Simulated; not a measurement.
# C3H7FOSi2: results and run times by method

C3H7FOSi2 (SMILES CC1=C[SiH](F)O[SiH2]1) has 14 atoms, and is taken here as neutral and with spin multiplicity 3, which need not be its ground state. A run at the PBE0/def2-SVPD level (210 basis functions) finished in 8.4 s, on 4 threads of an Arm Neoverse V1.

Neighbour distances include: Si–F 1.62 Å, Si–O 1.67 to 1.68 Å, Si–C 1.86 to 1.90 Å, C–C 1.36 to 1.50 Å. Single point, computed with an electronic-structure code. Settings: def2-SVPD (210 functions); unrestricted. PBE0 took 8.4 s on 4 threads of an Arm Neoverse V1. Result: energy −871.63271 hartree.

Another geometry was used too. Neighbour distances include: Si–F 1.61 Å, Si–O 1.63 to 1.64 Å, Si–C 1.88 to 1.90 Å, C–C 1.34 to 1.49 Å. Single point, run with an electronic-structure code. Settings: def2-SVP (141 functions); unrestricted; no search from other starts. r²SCAN-D4 took 3.9 s on 4 threads of an Arm Neoverse V1. Result: energy −871.96180 hartree.

The PBE0/def2-SVPD run was launched with `dft run input.yaml --threads 4 --pin off --max-ram 7830MiB --events-out events.jsonl --progress --plain --runs-dir runs`.

Times are wall-clock times, each measured once on a shared host, where other jobs can slow it. The times of the program are those of a development build of December 2026. Unless noted, its times include a search for a lower state from other starts. Results belong to these settings; their convergence is not shown here.
